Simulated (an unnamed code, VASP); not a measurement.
# Timings for Pb31S33: HSE06

The system is a supercell of composition Pb31S33 with a charge of −1 per cell. A run at the HSE06 level (64 atoms, 1×1×1 shifted k mesh) needed 58 s in the unnamed code, on one NVIDIA GB200 GPU and 8 threads of an Arm Neoverse V2.

Cell: 64 atoms, edges of 11.800 Å, angles of 90°, 25.67 Å³ per atom. Single point with forces, populations and analysis of states, computed with the unnamed code. Settings: plane waves to 420 eV with PAW; a 1×1×1 shifted k mesh; spin-polarised; symmetry off. HSE06 took 58 s on one NVIDIA GB200 GPU and 8 threads of an Arm Neoverse V2. Result: largest force 0.054 eV/Å.

At one k point in this cell, the results of HSE06 may be off.

Cell: 64 atoms, edges of 11.800 Å, angles of 90°, 25.67 Å³ per atom. Its atoms' positions may differ from those above. Single point with forces, stress and populations, computed with VASP 6.6.1. Settings: plane waves to 400 eV with PAW (Pb_d, S); a 1×1×1 shifted k mesh; spin-polarised; symmetry off; total moment held; PBEsol. Result: largest force 0.033 eV/Å, net moment 1.00 μB.

A busy host probably lengthened the run of PBEsol.

The HSE06 run was launched with `dft run in.yaml --threads 8 --pin off --max-ram 118750MiB --runs-dir r --events-out ev --progress --plain --backend cuda --devices 0, --max-vram 170GiB`.

Times are wall-clock times, each measured once on a shared host, where other jobs can slow it. Other jobs may have used the GPU too. The times of the unnamed code are those of a development build of December 2026. With spin, its times can include a search for a lower state. The results hold for the settings shown, and need not be converged.
